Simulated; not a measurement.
# How long does r²SCAN take for CHAlCuP?

CHAlCuP (SMILES P#[C][Al+][CuH-]) has 5 atoms, and is taken here as neutral and with spin multiplicity 1. A run at the r²SCAN-D4/def2-SVP level (86 basis functions) finished in 2.3 s, on 2 threads of an Arm Neoverse V1. Every run below took under a minute.

Neighbour distances: Cu–Al 2.35 Å, C–P 1.58 Å, Al–C 1.94 Å, Cu–H 1.54 Å. Single points, computed with an electronic-structure code. Each run used 2 threads of an Arm Neoverse V1.

| Method | Basis | Energy (hartree) | Wall time | Notes |
| --- | --- | --- | --- | --- |
| r²SCAN-D4 | def2-SVP (86 functions) | −2262.39438 | 2.3 s | no search from other starts |
| HF | STO-3G (42 functions) | −2234.11016 | 10 s |  |

No ratio is drawn from the two times, since the runs differ in settings.

The r²SCAN-D4/def2-SVP run was launched with `dft run input.yaml --threads 2 --pin off --max-ram 4350MiB --events-out events.jsonl --progress --plain --runs-dir runs`.

Times are wall-clock times, each measured once on a shared host, where other jobs can slow it. The program was a development build of December 2026, and later builds may differ in speed. Unless noted, its times include a search for a lower state from other starts. The results hold for the settings shown, and need not be converged.
